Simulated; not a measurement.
# InH2SeCl3: results and run times by method

InH2SeCl3 (SMILES Cl[SeH+][InH-]([Cl])[Cl]) has 7 atoms, and is taken here as neutral and with spin multiplicity 1. A run at the CCSD(T)/def2-SVP level (122 basis functions) took 12 s, on 2 threads of an Intel Xeon 6975P-C (Granite Rapids).

Neighbour distances include: In–Se 2.82 Å, In–Cl 2.35 to 2.43 Å, Se–Cl 2.21 Å, In–H 1.70 Å. Single points, computed with an electronic-structure code. Settings: core potential. Hardware for each run: 2 threads of an Intel Xeon 6975P-C (Granite Rapids).
- MP2 (def2-TZVPP, 252 functions; 28 frozen orbitals): 6.9 s; energy −3969.99529 hartree, correlation energy −1.13491 hartree
- CCSD(T) (def2-SVP, 122 functions; 28 frozen orbitals): 12 s; energy −3968.87272 hartree, correlation energy −0.79519 hartree

No cost ratio is given, since the runs differ in settings.

Another geometry was used too. Neighbour distances include: In–Se 2.96 Å, In–Cl 2.29 to 2.30 Å, Se–Cl 2.11 Å, In–H 1.70 Å. Single point, computed with an electronic-structure code. Settings: def2-SVP (122 functions); no search from other starts; core potential. r²SCAN-D4 took 1.5 s on 2 threads of an Intel Xeon 6975P-C (Granite Rapids). Result: energy −3972.83237 hartree, HOMO–LUMO gap 3.30 eV.

The CCSD(T)/def2-SVP run was launched with `dft run input.yaml --threads 2 --pin off --max-ram 5220MiB --events-out events.jsonl --progress --plain --runs-dir runs`.

Each time is the wall time of a single run on a shared host, where other jobs can slow it. The times of the program are those of a development build of December 2026. Unless noted, its times include a search for a lower state from other starts. The results hold for the settings shown, and need not be converged.
